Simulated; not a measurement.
# Timings for C4H8GeOSi: r²SCAN, CCSD(T) and more

C4H8GeOSi (SMILES [SiH3]c1cc[c]([GeH3])o1) has 15 atoms, and is taken here as neutral and with spin multiplicity 1. A run at the CCSD(T)/def2-SVP level (160 basis functions) needed 28 s, on 2 threads of an Intel Xeon 6975P-C (Granite Rapids). Every run below took under a minute.

Neighbour distances include: Ge–C 1.95 Å, Si–C 1.87 Å, C–O 1.37 to 1.38 Å, C–C 1.38 to 1.43 Å. Single points, run with an electronic-structure code. Each one ran with 2 threads of an Intel Xeon 6975P-C (Granite Rapids).
- MP2 (def2-TZVPP, 357 functions; 19 frozen orbitals): 14 s; energy −2596.60001 hartree, correlation energy −1.25390 hartree
- CCSD(T) (def2-SVP, 160 functions; 19 frozen orbitals): 28 s; energy −2595.85239 hartree, correlation energy −1.13228 hartree

No ratio is drawn from the two times, since the runs differ in settings.

Another geometry was used too. Neighbour distances include: Ge–C 1.93 Å, Si–C 1.87 Å, C–O 1.35 Å, C–C 1.37 to 1.41 Å. Single point, computed with an electronic-structure code. Settings: def2-SVP (160 functions); no search from other starts. r²SCAN-D4 took 2.0 s on 2 threads of an Intel Xeon 6975P-C (Granite Rapids). Result: energy −2598.23368 hartree, HOMO–LUMO gap 4.71 eV.

The CCSD(T)/def2-SVP run was launched with `dft run input.yaml --threads 2 --pin off --max-ram 5220MiB --events-out events.jsonl --progress --plain --runs-dir runs`.

Times are wall-clock times, each measured once on a shared host, where other jobs can slow it. The times of the program are those of a development build of December 2026. Unless noted, its times include a search for a lower state from other starts. The results hold for the settings shown, and need not be converged.
